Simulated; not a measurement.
# NaGe: results and run times by method

NaGe has 2 atoms, and is taken here as neutral and with spin multiplicity 2. A run at the full CI/aug-cc-pVDZ level (63 basis functions) finished in 1.9 min, on 1 thread of an Intel Xeon Platinum 8488C (Sapphire Rapids). Every run below took under ten minutes.

Neighbour distances: Na–Ge 2.82 Å. Single points, computed with an electronic-structure code.

| Method | Basis | Energy (hartree) | Correlation energy (hartree) | Wall time | Hardware | Notes |
| --- | --- | --- | --- | --- | --- | --- |
| LDA | aug-cc-pVDZ (63 functions) | −2235.18967 | – | 7.5 s | 1 thread, Intel Xeon Platinum 8488C (Sapphire Rapids) | unrestricted |
| PBE | aug-cc-pVDZ (63 functions) | −2238.77587 | – | 16 s | 1 thread, Intel Xeon Platinum 8488C (Sapphire Rapids) | unrestricted |
| r²SCAN | aug-cc-pVDZ (63 functions) | −2239.16447 | – | 39 s | 1 thread, Intel Xeon Platinum 8488C (Sapphire Rapids) | unrestricted |
| HF | aug-cc-pVDZ (63 functions) | −2237.15985 | – | 4.8 s | 1 thread, Intel Xeon Platinum 8488C (Sapphire Rapids) | unrestricted |
| B3LYP | aug-cc-pVDZ (63 functions) | −2239.26824 | – | 18 s | 1 thread, Intel Xeon Platinum 8488C (Sapphire Rapids) | unrestricted |
| PBE0 | aug-cc-pVDZ (63 functions) | −2238.84254 | – | 15 s | 1 thread, Intel Xeon Platinum 8488C (Sapphire Rapids) | unrestricted |
| ωB97M-V | aug-cc-pVDZ (63 functions) | −2239.07589 | – | 33 s | 1 thread, Intel Xeon Platinum 8488C (Sapphire Rapids) | unrestricted |
| B2PLYP | aug-cc-pVDZ (63 functions) | −2238.67080 | – | 14 s | 1 thread, Intel Xeon Platinum 8488C (Sapphire Rapids) | 19 frozen orbitals; unrestricted |
| MP2 | cc-pVDZ (45 functions) | −2237.23303 | −0.07541 | 12 s | 1 thread, Intel Xeon Platinum 8488C (Sapphire Rapids) | no frozen orbitals; unrestricted |
| RPA@PBE | aug-cc-pVDZ (63 functions) | −2237.27381 | −0.13656 | 21 s | 1 thread, Intel Xeon Platinum 8488C (Sapphire Rapids) | 19 frozen orbitals; unrestricted |
| CCSD(T) | aug-cc-pVDZ (63 functions) | −2237.22990 | −0.09108 | 28 s | 1 thread, Intel Xeon Platinum 8488C (Sapphire Rapids) | 19 frozen orbitals; restricted open-shell |
| CCSD(T) | def2-QZVPP (147 functions) | −2237.32409 | −0.10853 | 5.9 min | 1 thread, Arm Neoverse N1 | 19 frozen orbitals; restricted open-shell |
| CCSDT(Q) | aug-cc-pVDZ (63 functions) | −2237.23121 | −0.09239 | 52 s | 1 thread, Intel Xeon Platinum 8488C (Sapphire Rapids) | 19 frozen orbitals; restricted open-shell |
| full CI | aug-cc-pVDZ (63 functions) | −2237.23128 | – | 1.9 min | 1 thread, Intel Xeon Platinum 8488C (Sapphire Rapids) | 19 frozen orbitals; restricted open-shell |

No ratio to PBE/aug-cc-pVDZ is drawn for the higher levels, because of different hardware or settings or searches for a lower state. ⟨S²⟩ of the unrestricted determinant reaches 1.68, against 0.75 for a pure spin state. CCSDT(Q)/aug-cc-pVDZ lies 1.31 millihartree below CCSD(T)/aug-cc-pVDZ.

Another geometry was used too. Neighbour distances: Na–Ge 3.21 Å. Single points, computed with an electronic-structure code. Each run used 1 thread of an Arm Neoverse V1.

| Method | Basis | Energy (hartree) | Wall time | Notes |
| --- | --- | --- | --- | --- |
| PBE | aug-cc-pVTZ (109 functions) | −2238.84663 | 50 s | unrestricted |
| SC-NEVPT2(5,7) | def2-SVPD (56 functions) | −2254.25178 | 16 s | frozen core; restricted open-shell; scalar-relativistic |

No ratio is drawn from the two times, since the runs differ in settings. ⟨S²⟩ of the unrestricted determinant reaches 1.38, against 0.75 for a pure spin state.

The full CI/aug-cc-pVDZ run was launched with `dft run in.yaml --threads 1 --pin off --events-out ev --progress --plain --max-ram 2393MiB`.

Times are wall-clock times, each measured once on a shared host, where other jobs can slow it. The program was a development build of December 2026, and later builds may differ in speed. Unless noted, its times include a search for a lower state from other starts. The results hold for the settings shown, and need not be converged.
